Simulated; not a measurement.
# C2FS at 2 levels of theory: results, times and hardware

C2FS has 4 atoms, and is taken here as neutral and with spin multiplicity 2. A run at the r²SCAN-D4/def2-SVP level (60 basis functions) finished in 1.7 s, on 1 thread of an Intel Xeon 6975P-C (Granite Rapids). Every run below took under ten seconds.

Neighbour distances: S–F 1.78 Å, C–F 1.44 Å, C–C 1.19 Å. Single points, run with an electronic-structure code. Settings: unrestricted. Each run used 1 thread of an Intel Xeon 6975P-C (Granite Rapids).
- r²SCAN-D4 (def2-SVP, 60 functions; no search from other starts): 1.7 s; energy −573.47378 hartree
- HF (STO-3G, 24 functions): 0.68 s; energy −565.67322 hartree

No ratio is drawn from the two times, since the runs differ in settings. ⟨S²⟩ of the unrestricted determinant reaches 2.27, against 0.75 for a pure spin state.

The r²SCAN-D4/def2-SVP run was launched with `dft run input.yaml --threads 1 --pin off --max-ram 2610MiB --events-out events.jsonl --progress --plain --runs-dir runs`.

Times are wall-clock times, each measured once on a host shared with other jobs, which makes it rough. The times of the program are those of a development build of December 2026. Unless noted, its times include a search for a lower state from other starts. Results belong to these settings; their convergence is not shown here.
